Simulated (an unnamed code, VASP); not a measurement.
CsCd4As3 at 5 levels of theory: results, times and hardware

The system is a crystal of composition CsCd4As3. A run at the HSE06 level (8 atoms, 4×4×2 k mesh) needed 60 s in the unnamed code, on one NVIDIA H100 GPU and 2 threads of an AMD EPYC 7R13 (Zen 3).

Cell: 8 atoms, space group P4/mmm, edges of 4.533, 4.533 and 10.957 Å, angles of 90°, 28.15 Å³ per atom. Single points with forces, stress and bands on a path, run with the unnamed code. Settings: no spin polarisation.

Method  Basis        k mesh  Gap (eV)  Pressure (GPa)  Largest force (eV/Å)  Wall time  Hardware
PBE     PAW, 420 eV  6×6×2   0.27      1.4             0.249                 17 s       2 threads, AMD EPYC 7R13 (Zen 3)
r²SCAN  PAW, 500 eV  6×6×2   0.65      0.0             0.002                 16 s       2 threads, AMD EPYC 7R13 (Zen 3)
HSE06   PAW, 420 eV  4×4×2   0.84      0.4             0.004                 60 s       1 × NVIDIA H100 + 2 threads, AMD EPYC 7R13 (Zen 3)
PBE0    PAW, 420 eV  4×4×2   1.40      0.2             0.018                 80 s       1 × NVIDIA H100 + 2 threads, AMD EPYC 7R13 (Zen 3)

No ratio to PBE is drawn for r²SCAN, HSE06 or PBE0, since the runs differ in hardware or settings.

Starting cell: 8 atoms, space group P4/mmm, edges of 4.478, 4.478 and 10.725 Å, angles of 90°, 26.89 Å³ per atom. Relaxation of cell and atoms, computed with VASP 6.6.1. Settings: plane waves to 550 eV with PAW (As, Cd, Cs_sv); a 6×6×2 k mesh; no spin polarisation; r²SCAN+rVV10 with 1 MPI rank on an AMD EPYC (Zen 5). Result: relaxed volume 27.52 Å³/atom, gap 0.58 eV.

r²SCAN+rVV10 includes a first relaxation with PBE.

Each step of the r²SCAN+rVV10 run was launched with:
    mpirun -np 1 vasp_std > vasp.out

Times are wall-clock times, each measured once on a host shared with other jobs, which makes it rough. Other jobs may have used the GPU too. The unnamed code was a development build of December 2026, and later builds may differ in speed. Gaps are read on the k mesh, which can miss the band edges. The results hold for the settings shown, and need not be converged.
